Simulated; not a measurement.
# C2H2Si: results and run times by method

C2H2Si (SMILES C=C=[Si]) has 5 atoms, and is taken here as neutral and with spin multiplicity 1. A run at the CCSD(T)/def2-TZVPP level (132 basis functions) needed 11 s, on 1 thread of an Arm Neoverse V1.

Neighbour distances: Si–C 1.70 Å, C–C 1.33 Å, C–H 1.09 Å. Single points, computed with an electronic-structure code. Hardware for each run: 1 thread of an Arm Neoverse V1.

| Method | Basis | Energy (hartree) | Correlation energy (hartree) | HOMO–LUMO gap (eV) | Dipole (D) | Wall time | Notes |
| --- | --- | --- | --- | --- | --- | --- | --- |
| PBE0 | def2-TZVPD (135 functions) | −366.59915 | – | 3.08 | 0.99 | 3.3 s | also forces |
| CCSD(T) | def2-TZVPP (132 functions) | −366.20305 | −0.45528 | – | – | 11 s | 7 frozen orbitals |

No ratio is drawn from the two times, since the runs differ in settings.

Another geometry was used too. Neighbour distances: Si–C 1.75 Å, C–C 1.31 Å, C–H 1.09 Å. Single point, run with an electronic-structure code. Settings: def2-SVP (56 functions); no search from other starts. r²SCAN-D4 took 0.68 s on 1 thread of an Intel Xeon Platinum 8488C (Sapphire Rapids). Result: energy −366.55655 hartree, HOMO–LUMO gap 1.49 eV.

The CCSD(T)/def2-TZVPP run was launched with `dft run input.yaml --threads 1 --pin off --max-ram 2610MiB --events-out events.jsonl --progress --plain --runs-dir runs`.

Each time is the wall time of a single run on a host shared with other jobs, which makes it rough. The program was a development build of December 2026, and later builds may differ in speed. Unless noted, its times include a search for a lower state from other starts. The results hold for the settings shown, and need not be converged.
